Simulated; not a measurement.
How long does r²SCAN take for LiPS3?

The system is a crystal of composition LiPS3. A run at the r²SCAN level (5 atoms, 6×6×6 k mesh) finished in 22 s, on 1 thread of an Arm Neoverse V2. Every run below took under five minutes.

Cell: 5 atoms, space group R3, edges of 5.775 Å, angles of 67°, 31.31 Å³ per atom. Single points with forces and stress, run with an electronic-structure code. Settings: a 6×6×6 k mesh; no spin polarisation. Each one ran with 1 thread of an Arm Neoverse V2.

Method  Basis        Gap (eV)  Pressure (GPa)  Largest force (eV/Å)  Wall time  Notes
PBE     PAW, 420 eV  2.15      0.0             0.002                 2.1 min    also bands on a path, DOS, Bader charges and populations
r²SCAN  PAW, 500 eV  2.39      −1.0            0.394                 22 s

No ratio is drawn from the two times, since the runs differ in settings.

The r²SCAN run was launched with:
    dft run input.yaml --threads 1 --pin off --max-ram 2560MiB --backend cpu --events-out ev --progress --plain --runs-dir out

Times are wall-clock times, each measured once on a host shared with other jobs, which makes it rough. The times of the program are those of a development build of December 2026. Gaps are read on the k mesh, which can miss the band edges. The results hold for the settings shown, and need not be converged.
